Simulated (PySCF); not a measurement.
# What ωB97X-D and PBE0 cost for C5H9BO2

C5H9BO2 (SMILES C=CB1OCCCO1) has 17 atoms, and is taken here as neutral and with spin multiplicity 1. A run at the PBE0/def2-TZVP level (302 basis functions) finished in 42 s in PySCF, on 1 thread of an Intel Xeon at 2.7 GHz. Every run below took under a minute.

Neighbour distances include: C–O 1.41 Å, B–O 1.37 Å, C–C 1.34 to 1.52 Å, B–C 1.56 Å. NMR calculation with field gradients, computed with PySCF 2.14.0 (with in-house routines). Settings: pcSseg-1 (181 functions); density fitting; continuum solvent, chloroform. ωB97X-D took 51 s on 1 thread of an Intel Xeon at 2.7 GHz. Result: mean C shielding 96.1 ppm, mean H shielding 27.08 ppm, HOMO–LUMO gap 10.76 eV.

The geometry is the same as above. Single point, computed with PySCF 2.14.0 (with in-house routines). Settings: def2-TZVP (302 functions); density fitting; continuum solvent, chloroform. PBE0 took 42 s on 1 thread of an Intel Xeon at 2.7 GHz. Result: energy −371.03632 hartree, HOMO–LUMO gap 7.02 eV, dipole 2.85 D.

Each time is the wall time of a single run on a host shared with other jobs, which makes it rough. The results hold for the settings shown, and need not be converged.
